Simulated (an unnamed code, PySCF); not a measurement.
C5H6N2 at 4 levels of theory: results, times and hardware

C5H6N2 (SMILES Cc1ncccn1) has 13 atoms, and is taken here as neutral and with spin multiplicity 1. A run at the CCSD(T)/def2-SVP level (128 basis functions) needed 32 s in the unnamed code, on 2 threads of an Arm Neoverse V1.

Neighbour distances: C–N 1.33 to 1.34 Å, C–C 1.40 to 1.50 Å, C–H 1.09 to 1.10 Å. Single points, computed with the unnamed code. Each one ran with 2 threads of an Arm Neoverse V1.

Method   Basis                       Energy (hartree)  Correlation energy (hartree)  Wall time  Notes
MP2      def2-TZVPP (301 functions)  −303.02966        −1.18619                      12 s       7 frozen orbitals
CCSD(T)  def2-SVP (128 functions)    −302.56285        −1.05624                      32 s       7 frozen orbitals

No ratio is drawn from the two times, since the runs differ in settings.

Another geometry was used too. Neighbour distances: C–N 1.32 to 1.33 Å, C–C 1.39 to 1.49 Å, C–H 1.08 to 1.09 Å. TDDFT calculation with polarisability, run with PySCF 2.14.0 (with in-house routines). Settings: def2-SVPD (188 functions); density fitting; PBE0 (6 singlets and 2 triplets). Result: lowest singlet excitation 4.25 eV, HOMO–LUMO gap 6.02 eV.

Neighbour distances: C–N 1.32 to 1.33 Å, C–C 1.39 to 1.49 Å, C–H 1.08 to 1.09 Å. Single point, run with the unnamed code. Settings: def2-SVP (128 functions); no search from other starts. r²SCAN-D4 took 2.5 s on 2 threads of an Arm Neoverse V1. Result: energy −303.24523 hartree, HOMO–LUMO gap 3.96 eV.

The CCSD(T)/def2-SVP run was launched with:
    dft run input.yaml --threads 2 --pin off --max-ram 5220MiB --events-out events.jsonl --progress --plain --runs-dir runs

Each time is the wall time of a single run on a shared host, where other jobs can slow it. The unnamed code was a development build of December 2026, and later builds may differ in speed. Unless noted, its times include a search for a lower state from other starts. The results hold for the settings shown, and need not be converged.
